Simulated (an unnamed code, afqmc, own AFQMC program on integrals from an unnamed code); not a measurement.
# Timings for AlBPH: PBE, CCSDT(Q) and more

AlBPH has 4 atoms, and is taken here as neutral and with spin multiplicity 1. A run at the CCSDT(Q)/cc-pVDZ level (55 basis functions) finished in 39 s in the unnamed code, on 1 thread of an Intel Xeon at 2.5 GHz.

Neighbour distances: Al–P 2.41 Å, B–P 1.90 Å, P–H 1.42 Å. Single points, run with the unnamed code. Settings: cc-pVDZ (55 functions). Each run used 1 thread of an Intel Xeon at 2.5 GHz.

| Method | Energy (hartree) | Correlation energy (hartree) | Wall time | Notes |
| --- | --- | --- | --- | --- |
| LDA | −606.48522 | – | 4.8 s | unrestricted |
| PBE | −608.75915 | – | 20 s | unrestricted |
| r²SCAN | −609.01696 | – | 27 s | unrestricted |
| HF | −607.80264 | – | 17 s | unrestricted |
| B3LYP | −609.13589 | – | 9.0 s | unrestricted |
| PBE0 | −608.81219 | – | 13 s | unrestricted |
| ωB97M-V | −609.05073 | – | 16 s | unrestricted |
| B2PLYP | −608.81025 | – | 18 s | 11 frozen orbitals; unrestricted |
| MP2 | −608.02078 | −0.22451 | 3.4 s | 11 frozen orbitals |
| RPA@PBE | −608.21278 | −0.44854 | 26 s | 11 frozen orbitals; unrestricted |
| MRCISD+Q(8,8) | −608.07864 | – | 74 s | frozen core |
| CCSD(T) | −608.08021 | −0.27757 | 44 s | 11 frozen orbitals; unrestricted |
| CCSDT(Q) | −608.08372 | −0.28744 | 39 s | 11 frozen orbitals |

At the same numerical settings on the same kind of machine, MRCISD+Q(8,8) took about 22 times as long as MP2, and CCSDT(Q) about 11 times. No ratio to MP2 is drawn for RPA@PBE or CCSD(T), since the runs differ in settings. ⟨S²⟩ of the unrestricted determinant reaches 0.54, against 0.00 for a pure spin state. The T1 diagnostic reaches 0.092, so coupled cluster is less dependable here than usual. A busy host probably lengthened the run of HF.

The geometry is the same as above. Single point, computed with afqmc (an in-house AFQMC program). Settings: cc-pVDZ (55 functions); unrestricted; 12 correlated electrons; integrals made beforehand. AFQMC/CISD (phaseless, with the CISD trial state; statistical error 1.04 millihartree) result: energy −608.08298 hartree.

The CCSDT(Q) run was launched with `dft run in.yaml --threads 1 --pin off --events-out ev --progress --plain --max-ram 2393MiB`.

Times are wall-clock times, each measured once on a host shared with other jobs, which makes it rough. The unnamed code was a development build of December 2026, and later builds may differ in speed. Unless noted, its times include a search for a lower state from other starts. Results belong to these settings; their convergence is not shown here.
